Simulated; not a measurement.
# Timings for CeS2: PBE, HSE06 and more

The system is a crystal of composition CeS2. A run at the HSE06 level (3 atoms, 6×6×6 k mesh) needed 1.7 min, on 2 threads of an Arm Neoverse V2.

Cell: 3 atoms, space group R-3m, edges of 6.487 Å, angles of 37.5°, 30.23 Å³ per atom. Single points with forces, stress, populations and fields on a grid, run with an electronic-structure code. Settings: no spin polarisation. Each run used 2 threads of an Arm Neoverse V2.

| Method | Basis | k mesh | Gap (eV) | Pressure (GPa) | Largest force (eV/Å) | Wall time | Notes |
| --- | --- | --- | --- | --- | --- | --- | --- |
| PBE | PAW, 420 eV | 10×10×10 | 1.14 | 0.0 | 0.003 | 32 s | also bands on a path, DOS and Bader charges |
| r²SCAN | PAW, 500 eV | 10×10×10 | 1.33 | −0.5 | 0.032 | 35 s |  |
| HSE06 | PAW, 420 eV | 6×6×6 | 2.22 | −2.0 | 0.220 | 1.7 min |  |

No ratio to PBE is drawn for r²SCAN or HSE06, since the runs differ in settings.

The HSE06 run was launched with `dft run input.yaml --threads 2 --pin off --max-ram 2662MiB --backend cpu --events-out ev --progress --plain --runs-dir out`.

Times are wall-clock times, each measured once on a host shared with other jobs, which makes it rough. The times of the program are those of a development build of December 2026. Gaps are read on the k mesh, which can miss the band edges. The results hold for the settings shown, and need not be converged.
